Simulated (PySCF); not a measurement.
# How long does MP2 take for C2H9AsB?

C2H9AsB (SMILES BC(C)[AsH3+]) has 13 atoms, and is taken here with a charge of +1 and with spin multiplicity 1. A run at the MP2/6-311G** level (152 basis functions) finished in 95 s in PySCF, on 1 thread of an Intel Xeon at 2.7 GHz.

Neighbour distances include: C–As 2.00 Å, C–C 1.53 Å, B–C 1.58 Å, As–H 1.47 Å. Single points, run with PySCF 2.14.0. Each run used 1 thread of an Intel Xeon at 2.7 GHz.
- HF (def2-SVP, 119 functions; also forces): 22 s; energy −2339.22096 hartree, HOMO–LUMO gap 14.82 eV
- B3LYP (pcseg-1, 114 functions; also forces): 77 s; energy −2341.81364 hartree, HOMO–LUMO gap 7.30 eV
- PBE0 (def2-SVP, 119 functions; also forces): 59 s; energy −2341.26879 hartree, HOMO–LUMO gap 7.74 eV
- MP2 (6-311G**, 152 functions; 12 frozen orbitals; also forces): 95 s; energy −2340.20900 hartree, correlation energy −0.65196 hartree
- CCSD(T) (STO-3G, 42 functions; 12 frozen orbitals): 1.9 s; energy −2313.76415 hartree, correlation energy −0.24129 hartree

On like hardware and at like settings, PBE0/def2-SVP took about 2.7 times as long as HF/def2-SVP. No ratio to HF/def2-SVP is drawn for B3LYP/pcseg-1, MP2/6-311G** or CCSD(T)/STO-3G, since the runs differ in settings.

The MP2/6-311G** run was launched with `OMP_NUM_THREADS=1 python calc.py`.

Each time is the wall time of a single run on a host shared with other jobs, which makes it rough. The results hold for the settings shown, and need not be converged.
